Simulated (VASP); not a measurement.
# What PBEsol and r²SCAN cost for WGaN3

The system is a crystal of composition WGaN3. A run at the r²SCAN+rVV10 level (10 atoms, 6×6×6 k mesh) took 7.0 min in VASP, with 1 MPI rank on an Intel Xeon.

Cell: 10 atoms, space group Pm-3m, edges of 5.590 Å, angles of 60°, 12.35 Å³ per atom. Single points, computed with VASP 6.6.1. Settings: no spin polarisation.

| Method | Basis | k mesh | Gap (eV) | Pressure (GPa) | Wall time | Hardware |
| --- | --- | --- | --- | --- | --- | --- |
| PBEsol | PAW (Ga_d, N, W_sv), 520 eV | 4×4×4 | none | 0.6 | 78 s | 1 MPI rank, AMD EPYC 7R13 (Zen 3) |
| r²SCAN+rVV10 | PAW (Ga_d, N, W_sv), 660 eV | 6×6×6 | none | 1.1 | 7.0 min | 1 MPI rank, Intel Xeon |

No ratio is drawn from the two times, since the runs differ in hardware and settings. The time of r²SCAN+rVV10 includes a first step with PBE, which took 99 s.

The starting cell is the same as above. Relaxation of cell and atoms, computed with VASP 6.6.1. Settings: plane waves to 660 eV with PAW (Ga_d, N, W_sv); a 6×6×6 k mesh; no spin polarisation. r²SCAN+rVV10 took 47 min with 1 MPI rank on an AMD EPYC (Zen 5). Result: relaxed volume 12.41 Å³/atom, no gap.

The time of r²SCAN+rVV10 includes a first relaxation with PBE, which took 7.0 min.

Each step of the r²SCAN+rVV10 (single point) run was launched with `mpirun -np 1 vasp_std > vasp.out`.

Each time is the wall time of a single run on a shared host, where other jobs can slow it. Results belong to these settings; their convergence is not shown here.
